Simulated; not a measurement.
# The cost of calculations on Sc4C3

The system is a crystal of composition Sc4C3. A relaxation of cell and atoms at the r²SCAN level (14 atoms, 6×6×6 k mesh) finished in 2.9 min, on 1 thread of an Arm Neoverse V1.

Starting cell: 14 atoms, space group I-43d, edges of 6.248 Å, angles of 109.5°, 13.41 Å³ per atom. Relaxations of cell and atoms, run with an electronic-structure code. Settings: no spin polarisation.
- PBE (plane waves to 420 eV with PAW; 8×8×8 mesh): 2.5 min on 1 thread of an Arm Neoverse V2; relaxed volume 13.44 Å³/atom, gap 0.35 eV
- r²SCAN (plane waves to 500 eV with PAW; 6×6×6 mesh): 2.9 min on 1 thread of an Arm Neoverse V1; relaxed volume 13.34 Å³/atom, gap 0.58 eV

No ratio is drawn from the two times, since the runs differ in hardware and settings.

The r²SCAN run was launched with `dft run input.yaml --threads 1 --pin off --max-ram 2560MiB --backend cpu --events-out ev --progress --plain --runs-dir out`.

Times are wall-clock times, each measured once on a host shared with other jobs, which makes it rough. The times of the program are those of a development build of December 2026. Gaps are read on the k mesh, which can miss the band edges. The results hold for the settings shown, and need not be converged.
